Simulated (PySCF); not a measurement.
The cost of calculations on C2H5GeNO2

C2H5GeNO2 (SMILES O=CC(=O)[NH][GeH3]) has 11 atoms, and is taken here as neutral and with spin multiplicity 1. An NMR calculation at the B3LYP/pcSseg-1 level (151 basis functions) finished in 20 s in PySCF, on 1 thread of an Arm Neoverse V1.

Neighbour distances include: Ge–N 1.87 Å, C–O 1.20 to 1.22 Å, C–N 1.35 Å, C–C 1.53 Å. NMR calculations, run with PySCF 2.14.0 (with in-house routines). Settings: pcSseg-1 (151 functions); density fitting. Each run used 1 thread of an Arm Neoverse V1.

Method  Mean C shielding (ppm)  Mean H shielding (ppm)  HOMO–LUMO gap (eV)  Wall time
BP86    1.7                     25.35                   2.64                24 s
PBE     1.9                     25.31                   2.60                24 s
B3LYP   −2.1                    25.61                   4.80                20 s
B97-2   6.4                     25.60                   4.93                16 s
PBE0    3.3                     25.46                   5.28                16 s

At the same numerical settings on the same kind of machine, PBE0 took about 0.64 times as long as PBE. A ratio under one can come from fewer iterations or a quieter host.

Each time is the wall time of a single run on a host shared with other jobs, which makes it rough. Results belong to these settings; their convergence is not shown here.
